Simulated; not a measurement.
# The cost of calculations on Li

The system is a periodic cell of composition Li. A run at the r²SCAN level (54 atoms, 4×4×4 k mesh) needed 45 s, on 4 threads of an Intel Xeon 6975P-C (Granite Rapids). Every run below took under a minute.

Cell: 54 atoms, space group Im-3m, edges of 10.528 Å, angles of 90°, 21.61 Å³ per atom. Single points with forces and stress, computed with an electronic-structure code. Settings: a 4×4×4 k mesh; no spin polarisation.

| Method | Basis | Gap (eV) | Pressure (GPa) | Wall time | Hardware |
| --- | --- | --- | --- | --- | --- |
| LDA | PAW, 420 eV | none | −1.5 | 31 s | 4 threads, Intel Xeon Platinum 8375C (Ice Lake) |
| PBE | PAW, 420 eV | none | −0.8 | 33 s | 4 threads, Intel Xeon Platinum 8375C (Ice Lake) |
| r²SCAN | PAW, 500 eV | none | −0.3 | 45 s | 4 threads, Intel Xeon 6975P-C (Granite Rapids) |

No ratio to PBE is drawn for r²SCAN, since the runs differ in hardware and settings.

The r²SCAN run was launched with `dft run input.yaml --threads 4 --pin off --max-ram 14336MiB --backend cpu --events-out ev --progress --plain --runs-dir out`.

Each time is the wall time of a single run on a host shared with other jobs, which makes it rough. The times of the program are those of a development build of December 2026. The results hold for the settings shown, and need not be converged.
